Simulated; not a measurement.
C4H13BN2 at 3 levels of theory: results, times and hardware

C4H13BN2 (SMILES CB(N)NC(C)C) has 20 atoms, and is taken here as neutral and with spin multiplicity 1. A run at the CCSD(T)/def2-SVP level (163 basis functions) took 59 s, on 4 threads of an Arm Neoverse V1.

Neighbour distances include: C–N 1.46 Å, C–C 1.53 to 1.54 Å, B–N 1.42 Å, B–C 1.59 Å. Single points, run with an electronic-structure code. Each run used 4 threads of an Arm Neoverse V1.

Method   Basis                       Energy (hartree)  Correlation energy (hartree)  Wall time  Notes
MP2      def2-TZVPP (399 functions)  −294.07253        −1.23460                      13 s       7 frozen orbitals
CCSD(T)  def2-SVP (163 functions)    −293.63362        −1.11968                      59 s       7 frozen orbitals

No cost ratio is given, since the runs differ in settings.

Another geometry was used too. Neighbour distances include: C–N 1.44 Å, C–C 1.53 Å, B–N 1.41 Å, B–C 1.59 Å. Single point, computed with an electronic-structure code. Settings: def2-SVP (163 functions); no search from other starts. r²SCAN-D4 took 2.3 s on 4 threads of an Arm Neoverse V1. Result: energy −294.30842 hartree.

The CCSD(T)/def2-SVP run was launched with:
    dft run input.yaml --threads 4 --pin off --max-ram 7830MiB --events-out events.jsonl --progress --plain --runs-dir runs

Each time is the wall time of a single run on a host shared with other jobs, which makes it rough. The times of the program are those of a development build of December 2026. Unless noted, its times include a search for a lower state from other starts. The results hold for the settings shown, and need not be converged.
